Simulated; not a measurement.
What LDA and CCSD(T) cost for C3H6GaN

C3H6GaN has 11 atoms, and is taken here as neutral and with spin multiplicity 1. A run at the CCSD(T)/def2-TZVPP level (256 basis functions) took 4.1 min, on 4 threads of an Arm Neoverse V2. Every run below took under five minutes.

Neighbour distances include: Ga–N 1.93 Å, Ga–C 1.94 to 2.28 Å, C–N 1.40 Å, C–C 1.35 to 1.48 Å. Single points, run with an electronic-structure code. Hardware for each run: 4 threads of an Arm Neoverse V2.

Method        Basis                       Energy (hartree)  Correlation energy (hartree)  HOMO–LUMO gap (eV)  Dipole (D)  Wall time  Notes
LDA           def2-TZVPP (256 functions)  −2092.98220       –                             2.12                –           1.4 s
revPBE-D4     def2-TZVPP (256 functions)  −2097.38941       –                             2.27                –           2.3 s
B97M-V        def2-TZVPP (256 functions)  −2097.17900       –                             2.54                –           11 s
r²SCAN-D4     def2-TZVPP (256 functions)  −2097.44063       –                             2.64                0.94        6.0 s      also forces
CAM-B3LYP-D4  def2-TZVPP (256 functions)  −2097.58148       –                             6.29                –           6.0 s
HSE06-D4      def2-TZVPP (256 functions)  −2097.08744       –                             3.36                –           5.5 s
PBE0-D4       def2-TZVPP (256 functions)  −2097.09808       –                             4.12                –           4.4 s
B2PLYP        def2-TZVPP (256 functions)  −2097.03414       –                             –                   –           9.0 s      13 frozen orbitals
MP2           def2-QZVPP (497 functions)  −2096.07118       −1.21995                      –                   –           39 s       13 frozen orbitals
RPA@PBE       def2-TZVPP (256 functions)  −2096.21140       −1.48028                      –                   –           7.5 s      13 frozen orbitals
CCSD(T)       def2-TZVPP (256 functions)  −2095.79646       −0.99317                      –                   –           4.1 min    13 frozen orbitals

With matching settings and hardware, PBE0-D4/def2-TZVPP took about 3.2 times as long as LDA/def2-TZVPP, RPA@PBE/def2-TZVPP about 5.4 times and CCSD(T)/def2-TZVPP about 180 times. No ratio to LDA/def2-TZVPP is drawn for some of the others, because of different settings or possibly different loads on the hosts.

The CCSD(T)/def2-TZVPP run was launched with:
    dft run in.yaml --threads 4 --pin off --events-out ev --progress --plain --max-ram 10444MiB

Each time is the wall time of a single run on a host shared with other jobs, which makes it rough. The times of the program are those of a development build of December 2026. Unless noted, its times include a search for a lower state from other starts. The results hold for the settings shown, and need not be converged.
